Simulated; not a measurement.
The cost of calculations on LiLu2Rh

The system is a crystal of composition LiLu2Rh. A relaxation of cell and atoms at the r²SCAN level (4 atoms, 12×12×12 k mesh) finished in 2.2 min, on 1 thread of an Arm Neoverse V2.

Starting cell: 4 atoms, space group Fm-3m, edges of 4.794 Å, angles of 60°, 19.48 Å³ per atom. Relaxations of cell and atoms, run with an electronic-structure code. Settings: a 12×12×12 k mesh; no spin polarisation.

Method  Basis        Relaxed volume (Å³/atom)  Gap (eV)  Wall time  Hardware
PBE     PAW, 420 eV  19.97                     none      88 s       1 thread, Arm Neoverse V1
r²SCAN  PAW, 500 eV  19.59                     none      2.2 min    1 thread, Arm Neoverse V2

No ratio is drawn from the two times, since the runs differ in hardware and settings.

The r²SCAN run was launched with:
    dft run input.yaml --threads 1 --pin off --max-ram 2560MiB --backend cpu --events-out ev --progress --plain --runs-dir out

Times are wall-clock times, each measured once on a host shared with other jobs, which makes it rough. The times of the program are those of a development build of December 2026. The results hold for the settings shown, and need not be converged.
